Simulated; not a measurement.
# The cost of calculations on CH2F3In

CH2F3In has 7 atoms, and is taken here with a charge of +1 and with spin multiplicity 2. A run at the PBE0-D4/def2-TZVP level (186 basis functions) needed 3.0 s, on 4 threads of an Arm Neoverse V2, building on an earlier run.

Neighbour distances: In–C 2.23 Å, C–F 1.34 to 1.35 Å, In–H 1.72 Å. Single points, run with an electronic-structure code. Settings: def2-TZVP (186 functions); unrestricted; no search from other starts; core potential; started from an earlier run. Each run used 4 threads of an Arm Neoverse V2.

| Method | Energy (hartree) | Wall time |
| --- | --- | --- |
| PBE-D4 | −528.40142 | 2.2 s |
| r²SCAN-D4 | −528.64801 | 4.5 s |
| PBE0-D4 | −528.38473 | 3.0 s |

No ratio to PBE-D4 is drawn for r²SCAN-D4 or PBE0-D4, because of a start from an earlier run.

The PBE0-D4 run was launched with `dft run in.yaml --threads 4 --pin off --events-out ev --progress --plain --max-ram 3916MiB`.

Times are wall-clock times, each measured once on a shared host, where other jobs can slow it. The program was a development build of December 2026, and later builds may differ in speed. Results belong to these settings; their convergence is not shown here.
